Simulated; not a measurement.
The cost of calculations on BSiH3Cl2

BSiH3Cl2 has 7 atoms, and is taken here as neutral and with spin multiplicity 1. A run at the CCSD(T)/def2-TZVPP level (199 basis functions) needed 19 s, on 2 threads of an AMD EPYC 9R45 (Zen 5). Every run below took under a minute.

Neighbour distances include: Si–Cl 2.06 Å, B–Cl 1.74 Å, B–Si 2.02 Å, Si–H 1.49 Å. Single points, computed with an electronic-structure code. Settings: def2-TZVPP (199 functions). Hardware for each run: 2 threads of an AMD EPYC 9R45 (Zen 5).

Method     Energy (hartree)  Correlation energy (hartree)  HOMO–LUMO gap (eV)  Wall time  Notes
PBE-D4     −1236.08567       –                             –                   0.95 s
r²SCAN-D4  −1236.54985       –                             –                   1.8 s
B3LYP-D4   −1236.72180       –                             –                   1.3 s
PBE0-D4    −1236.19723       –                             5.52                1.4 s
ωB97M-V    −1236.56982       –                             –                   3.7 s
CCSD(T)    −1235.15953       −0.67998                      –                   19 s       16 frozen orbitals

With matching settings and hardware, ωB97M-V took about 2.1 times as long as r²SCAN-D4, and CCSD(T) about 11 times.

The CCSD(T) run was launched with:
    dft run in.yaml --threads 2 --pin off --events-out ev --progress --plain --max-ram 4352MiB

Each time is the wall time of a single run on a shared host, where other jobs can slow it. The times of the program are those of a development build of December 2026. Unless noted, its times include a search for a lower state from other starts. Results belong to these settings; their convergence is not shown here.
